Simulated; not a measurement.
AlBH4SO at 6 levels of theory: results, times and hardware

AlBH4SO has 8 atoms, and is taken here as neutral and with spin multiplicity 1. A run at the CCSD(T)/def2-TZVPP level (202 basis functions) took 23 s, on 2 threads of an Intel Xeon 6975P-C (Granite Rapids). Every run below took under a minute.

Neighbour distances include: Al–S 2.19 Å, B–S 1.92 Å, Al–B 2.04 Å, B–O 1.66 Å. Single points, run with an electronic-structure code. Settings: def2-TZVPP (202 functions). Each run used 2 threads of an Intel Xeon 6975P-C (Granite Rapids).

Method     Energy (hartree)  Correlation energy (hartree)  HOMO–LUMO gap (eV)  Wall time  Notes
PBE-D4     −742.74552        –                             –                   1.7 s
r²SCAN-D4  −743.06250        –                             –                   2.7 s
B3LYP-D4   −743.22304        –                             –                   1.9 s
PBE0-D4    −742.80524        –                             4.39                2.0 s
ωB97M-V    −743.08950        –                             –                   5.5 s
CCSD(T)    −742.06038        −0.68207                      –                   23 s       12 frozen orbitals

With matching settings and hardware, r²SCAN-D4 took about 1.6 times as long as PBE-D4, ωB97M-V about 3.2 times and CCSD(T) about 14 times.

The CCSD(T) run was launched with:
    dft run in.yaml --threads 2 --pin off --events-out ev --progress --plain --max-ram 4352MiB

Times are wall-clock times, each measured once on a host shared with other jobs, which makes it rough. The times of the program are those of a development build of December 2026. Unless noted, its times include a search for a lower state from other starts. Results belong to these settings; their convergence is not shown here.
